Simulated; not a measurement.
# The cost of calculations on Ge2Si7NH15

Ge2Si7NH15 has 25 atoms, and is taken here as neutral and with spin multiplicity 1. A run at the CCSD(T)/def2-TZVPP level finished in 10 min, on one NVIDIA H100 GPU and 4 threads of an AMD EPYC 7R13 (Zen 3).

Neighbour distances include: Ge–Ge 2.48 Å, Ge–Si 2.39 Å, Ge–N 1.85 Å, Si–Si 2.35 Å. Single points, run with an electronic-structure code. Settings: def2-TZVPP. Each one ran with one NVIDIA H100 GPU and 4 threads of an AMD EPYC 7R13 (Zen 3).

| Method | Energy (hartree) | Dipole (D) | Wall time | Notes |
| --- | --- | --- | --- | --- |
| LDA | −6229.49043 | 1.23 | 7.2 s | also forces |
| PBE-D4 | −6242.72153 | 1.27 | 9.8 s | also forces |
| B97M-V | −6243.13825 | 1.44 | 10 s | also forces |
| r²SCAN-D4 | −6244.21571 | 1.21 | 9.0 s | also forces |
| B3LYP-D4 | −6244.72421 | 1.17 | 10 s | also forces |
| PBE0-D4 | −6243.03799 | 1.21 | 11 s | also forces |
| ωB97M-V | −6243.99479 | 1.16 | 15 s | also forces |
| PBE-QIDH | −6241.73444 | – | 8.6 s |  |
| MP2 | −6238.19673 | – | 5.8 s |  |
| CCSD(T) | −6238.39429 | – | 10 min |  |

No ratio to PBE-D4 is drawn for the higher levels, because of different settings or a GPU on a shared host.

Each time is the wall time of a single run on a shared host, where other jobs can slow it. Other jobs may have used the GPU too. The program was a development build of December 2026, and later builds may differ in speed. Unless noted, its times include a search for a lower state from other starts. The results hold for the settings shown, and need not be converged.
